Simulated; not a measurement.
# Hf2SiO4: results and run times by method

The system is a crystal of composition Hf2SiO4. A run at the r²SCAN level (7 atoms, 12×12×2 k mesh) needed 62 s, on 1 thread of an Intel Xeon at 2.5 GHz (Skylake/Cascade Lake). Every run below took under five minutes.

Cell: 7 atoms, space group P-3m1, edges of 3.207, 3.207 and 16.429 Å, angles of 90°, 90° and 120°, 20.91 Å³ per atom. Single points with forces and stress, computed with an electronic-structure code. Settings: no spin polarisation. Hardware for each run: 1 thread of an Intel Xeon at 2.5 GHz (Skylake/Cascade Lake).

| Method | Basis | k mesh | Gap (eV) | Pressure (GPa) | Largest force (eV/Å) | Wall time |
| --- | --- | --- | --- | --- | --- | --- |
| PBE | PAW, 420 eV | 6×6×2 | none | −0.1 | 0.004 | 13 s |
| r²SCAN | PAW, 500 eV | 12×12×2 | none | −2.5 | 0.367 | 62 s |

No ratio is drawn from the two times, since the runs differ in settings.

The r²SCAN run was launched with `dft run input.yaml --threads 1 --pin off --max-ram 2560MiB --backend cpu --events-out ev --progress --plain --runs-dir out`.

Times are wall-clock times, each measured once on a shared host, where other jobs can slow it. The program was a development build of December 2026, and later builds may differ in speed. Results belong to these settings; their convergence is not shown here.
